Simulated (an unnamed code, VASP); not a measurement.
The cost of calculations on Nb2WSe5

The system is a crystal of composition Nb2WSe5. A run at the r²SCAN level (8 atoms, 12×12×2 k mesh) needed 28 s in the unnamed code, on 1 thread of an AMD EPYC 9R45 (Zen 5).

Starting cell: 8 atoms, space group P3m1, edges of 3.342, 3.342 and 18.788 Å, angles of 90°, 90° and 120°, 22.72 Å³ per atom. Relaxation of cell and atoms, run with VASP 6.6.1. Settings: plane waves to 600 eV with PAW (Nb_sv, Se, W_sv); a 12×12×2 k mesh; no spin polarisation; PBE. Result: relaxed volume 22.71 Å³/atom, no gap.

Another cell: 8 atoms, space group P3m1, edges of 3.339, 3.339 and 19.338 Å, angles of 90°, 90° and 120°, 23.34 Å³ per atom. Single point with forces and stress, run with the unnamed code. Settings: plane waves to 500 eV with PAW; a 12×12×2 k mesh; no spin polarisation. r²SCAN took 28 s on 1 thread of an AMD EPYC 9R45 (Zen 5). Result: no gap, pressure −1.1 GPa, largest force 0.318 eV/Å.

The r²SCAN run was launched with:
    dft run input.yaml --threads 1 --pin off --max-ram 2560MiB --backend cpu --events-out ev --progress --plain --runs-dir out

Times are wall-clock times, each measured once on a shared host, where other jobs can slow it. The unnamed code was a development build of December 2026, and later builds may differ in speed. The results hold for the settings shown, and need not be converged.
